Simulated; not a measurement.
# What HF and r²SCAN cost for C2H6KSn

C2H6KSn has 10 atoms, and is taken here as neutral and with spin multiplicity 2. A run at the r²SCAN-D4/def2-SVP level (108 basis functions) took 5.7 s, on 2 threads of an Intel Xeon at 2.7 GHz.

Neighbour distances include: K–Sn 3.19 Å, Sn–C 2.19 Å, C–C 1.49 Å, Sn–H 2.12 Å. Single points, run with an electronic-structure code. Settings: unrestricted. Hardware for each run: 2 threads of an Intel Xeon at 2.7 GHz.

| Method | Basis | Energy (hartree) | Wall time | Notes |
| --- | --- | --- | --- | --- |
| r²SCAN-D4 | def2-SVP (108 functions) | −893.80491 | 5.7 s | no search from other starts; core potential |
| HF | STO-3G (56 functions) | −6634.53551 | 1.4 s |  |

No ratio is drawn from the two times, since the runs differ in settings.

The r²SCAN-D4/def2-SVP run was launched with `dft run input.yaml --threads 2 --pin off --max-ram 4350MiB --events-out events.jsonl --progress --plain --runs-dir runs`.

Times are wall-clock times, each measured once on a host shared with other jobs, which makes it rough. The times of the program are those of a development build of December 2026. Unless noted, its times include a search for a lower state from other starts. The results hold for the settings shown, and need not be converged.
